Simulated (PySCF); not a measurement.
# What LDA and PBE0 cost for C3H12N2Si

C3H12N2Si (SMILES CC(C)N[SiH2]N) has 18 atoms, and is taken here as neutral and with spin multiplicity 1. An NMR calculation at the PBE0/pcSseg-1 level (169 basis functions) took 22 s in PySCF, on 1 thread of an Arm Neoverse V1. Every run below took under five minutes.

Neighbour distances include: Si–N 1.71 to 1.73 Å, C–N 1.44 Å, C–C 1.52 to 1.53 Å, Si–H 1.47 to 1.48 Å. NMR calculations, run with PySCF 2.14.0 (with in-house routines). Settings: density fitting. Each run used 1 thread of an Arm Neoverse V1.
- LDA (Sadlej pVTZ, 260 functions): 68 s; mean C shielding 157.7 ppm, mean H shielding 29.42 ppm, HOMO–LUMO gap 4.47 eV
- PBE0 (pcSseg-1, 169 functions; also field gradients): 22 s; mean C shielding 152.7 ppm, mean H shielding 29.94 ppm, HOMO–LUMO gap 7.44 eV

No ratio is drawn from the two times, since the runs differ in settings.

Times are wall-clock times, each measured once on a shared host, where other jobs can slow it. Results belong to these settings; their convergence is not shown here.
